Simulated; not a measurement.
# C7H4FNO at 3 levels of theory: results, times and hardware

C7H4FNO (SMILES N=C1C=CC=C(F)C1=C=O) has 14 atoms, and is taken here as neutral and with spin multiplicity 1. A geometry optimisation at the PBE0-D4/def2-TZVP level (334 basis functions) took 1.8 min, on 4 threads of an Arm Neoverse V2. Every run below took under five minutes.

Neighbour distances at the start include: C–F 1.35 Å, C–O 1.17 Å, C–N 1.30 Å, C–C 1.35 to 1.52 Å. Geometry optimisations, run with an electronic-structure code. Hardware for each run: 4 threads of an Arm Neoverse V2.

| Method | Basis | Energy (hartree) | Dipole (D) | Wall time |
| --- | --- | --- | --- | --- |
| PBE-D4 | def2-SVP (160 functions) | −497.99790 | 1.72 | 19 s |
| HF | 6-31G* (158 functions) | −496.08492 | 1.96 | 23 s |
| PBE0-D4 | def2-TZVP (334 functions) | −498.55683 | 1.97 | 1.8 min |

No ratio to PBE-D4/def2-SVP is drawn for PBE0-D4/def2-TZVP, since the runs differ in settings.

The PBE0-D4/def2-TZVP run was launched with `dft run input.yaml --threads 4 --pin off --max-ram 10240MiB --backend cpu --events-out ev --progress --plain --runs-dir out`.

Times are wall-clock times, each measured once on a host shared with other jobs, which makes it rough. The times of the program are those of a development build of December 2026. Unless noted, its times include a search for a lower state from other starts. The results hold for the settings shown, and need not be converged.
